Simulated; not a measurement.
# Timings for CH3F2Ge: r²SCAN, CCSD(T) and more

CH3F2Ge (SMILES F[CH2][GeH+][F]) has 7 atoms, and is taken here with a charge of +1 and with spin multiplicity 1. A run at the CCSD(T)/def2-TZVP level (159 basis functions) needed 59 s, on 2 threads of an Arm Neoverse V1. Every run below took under five minutes.

Neighbour distances include: Ge–F 1.72 Å, Ge–C 2.12 Å, C–F 1.31 Å, Ge–H 1.58 Å. Single points, computed with an electronic-structure code. Each run used 2 threads of an Arm Neoverse V1.

| Method | Basis | Energy (hartree) | Wall time | Notes |
| --- | --- | --- | --- | --- |
| r²SCAN-D4 | def2-SVP (89 functions) | −2315.70910 | 1.5 s | no search from other starts |
| HF | STO-3G (36 functions) | −2286.73208 | 0.16 s |  |

No cost ratio is given, since the runs differ in settings.

Another geometry was used too. Neighbour distances include: Ge–F 1.69 Å, Ge–C 1.96 Å, C–F 1.34 Å, Ge–H 1.53 Å. Single point, run with an electronic-structure code. Settings: def2-TZVP (159 functions). CCSD(T) (12 frozen orbitals) took 59 s on 2 threads of an Arm Neoverse V1. Result: energy −2314.60048 hartree, correlation energy −0.92633 hartree.

The CCSD(T)/def2-TZVP run was launched with `dft run input.yaml --threads 2 --pin off --max-ram 4350MiB --events-out events.jsonl --progress --plain --runs-dir runs`.

Each time is the wall time of a single run on a host shared with other jobs, which makes it rough. The program was a development build of December 2026, and later builds may differ in speed. Unless noted, its times include a search for a lower state from other starts. Results belong to these settings; their convergence is not shown here.
